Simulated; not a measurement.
# The cost of calculations on HfH3O3F

HfH3O3F has 8 atoms, and is taken here as neutral and with spin multiplicity 1. A geometry optimisation at the PBE0-D4/def2-TZVP level (182 basis functions) needed 34 s, on 4 threads of an Arm Neoverse V2.

Neighbour distances at the start: Hf–F 1.87 Å, Hf–O 1.86 Å, Hf–H 2.32 to 2.48 Å, O–H 0.96 to 0.97 Å. Geometry optimisation, run with an electronic-structure code. Settings: def2-TZVP (182 functions); core potential. PBE0-D4 took 34 s on 4 threads of an Arm Neoverse V2. Result: energy −375.43409 hartree, dipole 3.15 D.

Another geometry was used too. Neighbour distances: Hf–F 1.89 Å, Hf–O 1.86 Å, Hf–H 2.33 to 2.52 Å, O–H 0.96 to 0.97 Å. Single point, computed with an electronic-structure code. Settings: def2-SVP (103 functions); no search from other starts; core potential. r²SCAN-D4 took 3.0 s on 2 threads of an Arm Neoverse V1. Result: energy −375.19410 hartree, HOMO–LUMO gap 6.70 eV.

The PBE0-D4/def2-TZVP run was launched with `dft run in.yaml --threads 4 --pin off --events-out ev --progress --plain --max-ram 10444MiB`.

Each time is the wall time of a single run on a host shared with other jobs, which makes it rough. The program was a development build of December 2026, and later builds may differ in speed. Unless noted, its times include a search for a lower state from other starts. The results hold for the settings shown, and need not be converged.
